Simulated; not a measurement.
# The cost of calculations on C6H3ClSe

C6H3ClSe (SMILES C#Cc1c[se]c(Cl)c1) has 11 atoms, and is taken here as neutral and with spin multiplicity 1. A run at the CCSD(T)/def2-SVP level (149 basis functions) needed 2.1 min, on 2 threads of an Intel Xeon at 2.5 GHz (Skylake/Cascade Lake).

Neighbour distances: C–Se 1.86 to 1.89 Å, C–Cl 1.72 Å, C–C 1.23 to 1.45 Å, C–H 1.08 to 1.10 Å. Single points, computed with an electronic-structure code. Each run used 2 threads of an Intel Xeon at 2.5 GHz (Skylake/Cascade Lake).
- MP2 (def2-TZVPP, 318 functions; 20 frozen orbitals): 63 s; energy −3089.67787 hartree, correlation energy −1.39265 hartree
- CCSD(T) (def2-SVP, 149 functions; 20 frozen orbitals): 2.1 min; energy −3088.79642 hartree, correlation energy −1.22317 hartree

No cost ratio is given, since the runs differ in settings.

Another geometry was used too. Neighbour distances: C–Se 1.85 to 1.88 Å, C–Cl 1.71 Å, C–C 1.20 to 1.43 Å, C–H 1.05 to 1.08 Å. Single point, run with an electronic-structure code. Settings: def2-SVP (149 functions); no search from other starts. r²SCAN-D4 took 6.6 s on 2 threads of an Intel Xeon at 2.5 GHz (Skylake/Cascade Lake). Result: energy −3091.32926 hartree, HOMO–LUMO gap 3.88 eV.

The CCSD(T)/def2-SVP run was launched with `dft run input.yaml --threads 2 --pin off --max-ram 5220MiB --events-out events.jsonl --progress --plain --runs-dir runs`.

Times are wall-clock times, each measured once on a shared host, where other jobs can slow it. The times of the program are those of a development build of December 2026. Unless noted, its times include a search for a lower state from other starts. Results belong to these settings; their convergence is not shown here.
